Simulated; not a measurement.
# C2H3Br: results and run times by method

C2H3Br has 6 atoms, and is taken here with a charge of −1 and with spin multiplicity 2. A run at the CCSD(T)/def2-SVPD level (105 basis functions) finished in 34 s, on 2 threads of an Arm Neoverse V1. Every run below took under a minute.

Neighbour distances: C–Br 1.98 to 2.01 Å, C–H 1.12 to 1.13 Å. Single points, run with an electronic-structure code. Settings: unrestricted. Hardware for each run: 2 threads of an Arm Neoverse V1.
- PBE0 (def2-TZVPD, 158 functions; also forces): 5.7 s; energy −2651.59780 hartree
- MP2 (def2-TZVPPD, 182 functions; 11 frozen orbitals): 7.2 s; energy −2650.31332 hartree, correlation energy −0.61219 hartree
- CCSD(T) (def2-SVPD, 105 functions; 11 frozen orbitals): 34 s; energy −2649.86559 hartree, correlation energy −0.57106 hartree

No ratio to PBE0/def2-TZVPD is drawn for MP2/def2-TZVPPD or CCSD(T)/def2-SVPD, since the runs differ in settings.

Another geometry was used too. Neighbour distances: C–Br 1.96 to 2.00 Å, C–H 1.12 to 1.13 Å. Single point, run with an electronic-structure code. Settings: def2-SVPD (105 functions); unrestricted; no search from other starts. r²SCAN-D4 took 3.3 s on 2 threads of an Arm Neoverse V1. Result: energy −2651.53897 hartree.

The CCSD(T)/def2-SVPD run was launched with `dft run input.yaml --threads 2 --pin off --max-ram 4350MiB --events-out events.jsonl --progress --plain --runs-dir runs`.

Times are wall-clock times, each measured once on a shared host, where other jobs can slow it. The times of the program are those of a development build of December 2026. Unless noted, its times include a search for a lower state from other starts. The results hold for the settings shown, and need not be converged.
